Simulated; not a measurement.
# GaSi2H4F: results and run times by method

GaSi2H4F (SMILES F[SiH2][SiH2][Ga]) has 8 atoms, and is taken here as neutral and with spin multiplicity 3, which need not be its ground state. A run at the PBE0/def2-TZVPD level (216 basis functions) needed 26 s, on 2 threads of an Intel Xeon 6975P-C (Granite Rapids). Every run below took under a minute.

Neighbour distances: Ga–Si 2.61 Å, Si–Si 2.33 Å, Si–F 1.63 Å, Si–H 1.50 to 1.51 Å. Single point, run with an electronic-structure code. Settings: def2-TZVPD (216 functions); unrestricted. PBE0 took 26 s on 2 threads of an Intel Xeon 6975P-C (Granite Rapids). Result: energy −2605.53715 hartree.

Another geometry was used too. Neighbour distances: Ga–Si 2.59 Å, Si–Si 2.36 Å, Si–F 1.62 Å, Si–H 1.48 to 1.49 Å. Single point, run with an electronic-structure code. Settings: def2-SVP (102 functions); unrestricted; no search from other starts. r²SCAN-D4 took 4.2 s on 2 threads of an Intel Xeon 6975P-C (Granite Rapids). Result: energy −2605.43091 hartree.

The PBE0/def2-TZVPD run was launched with `dft run input.yaml --threads 2 --pin off --max-ram 4350MiB --events-out events.jsonl --progress --plain --runs-dir runs`.

Each time is the wall time of a single run on a host shared with other jobs, which makes it rough. The times of the program are those of a development build of December 2026. Unless noted, its times include a search for a lower state from other starts. The results hold for the settings shown, and need not be converged.
